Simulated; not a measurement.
# What HF and r²SCAN cost for C6H4Si

C6H4Si (SMILES C#CC1=C(C#C)[SiH2]1) has 11 atoms, and is taken here as neutral and with spin multiplicity 1. A run at the r²SCAN-D4/def2-SVP level (122 basis functions) took 2.2 s, on 2 threads of an Arm Neoverse V2.

Neighbour distances: Si–C 1.87 Å, C–C 1.21 to 1.38 Å, Si–H 1.46 Å, C–H 1.05 Å. Single points, computed with an electronic-structure code. Hardware for each run: 2 threads of an Arm Neoverse V2.
- r²SCAN-D4 (def2-SVP, 122 functions; no search from other starts): 2.2 s; energy −519.89971 hartree, HOMO–LUMO gap 3.60 eV
- HF (STO-3G, 43 functions): 0.18 s; energy −512.07424 hartree

No cost ratio is given, since the runs differ in settings.

The r²SCAN-D4/def2-SVP run was launched with `dft run input.yaml --threads 2 --pin off --max-ram 5220MiB --events-out events.jsonl --progress --plain --runs-dir runs`.

Each time is the wall time of a single run on a shared host, where other jobs can slow it. The program was a development build of December 2026, and later builds may differ in speed. Unless noted, its times include a search for a lower state from other starts. Results belong to these settings; their convergence is not shown here.
